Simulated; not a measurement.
# How long does HSE06 take for AlSi7C7N?

The system is a periodic cell of composition AlSi7C7N. A run at the HSE06 level (96 atoms, 1×1×1 k mesh) finished in 57 s, on one NVIDIA H100 GPU and 2 threads of an AMD EPYC 7R13 (Zen 3). Every run below took under a minute.

Cell: 96 atoms, space group P1, edges of 9.279, 10.714 and 10.120 Å, angles of 90°, 10.48 Å³ per atom. Single points with forces, populations and analysis of states, run with an electronic-structure code. Settings: plane waves to 420 eV with PAW; a 1×1×1 k mesh; no spin polarisation. Each run used one NVIDIA H100 GPU and 2 threads of an AMD EPYC 7R13 (Zen 3).

| Method | Gap (eV) | Largest force (eV/Å) | Wall time | Notes |
| --- | --- | --- | --- | --- |
| PBE | 1.94 | 4.779 | 14 s |  |
| HSE06 | 2.85 | 5.072 | 57 s | also fields on a grid |

No cost ratio is given, since the runs differ in settings. From PBE to HSE06 the gap goes from 1.94 to 2.85 eV. The forces show that the atoms are well away from equilibrium. A busy host probably lengthened the run of PBE.

The HSE06 run was launched with `dft run in.yaml --threads 2 --pin off --max-ram 30400MiB --runs-dir r --events-out ev --progress --plain --backend cuda --devices 0, --max-vram 18GiB`.

Each time is the wall time of a single run on a host shared with other jobs, which makes it rough. Other jobs may have used the GPU too. The program was a development build of December 2026, and later builds may differ in speed. Gaps are read on the k mesh, which can miss the band edges. Results belong to these settings; their convergence is not shown here.
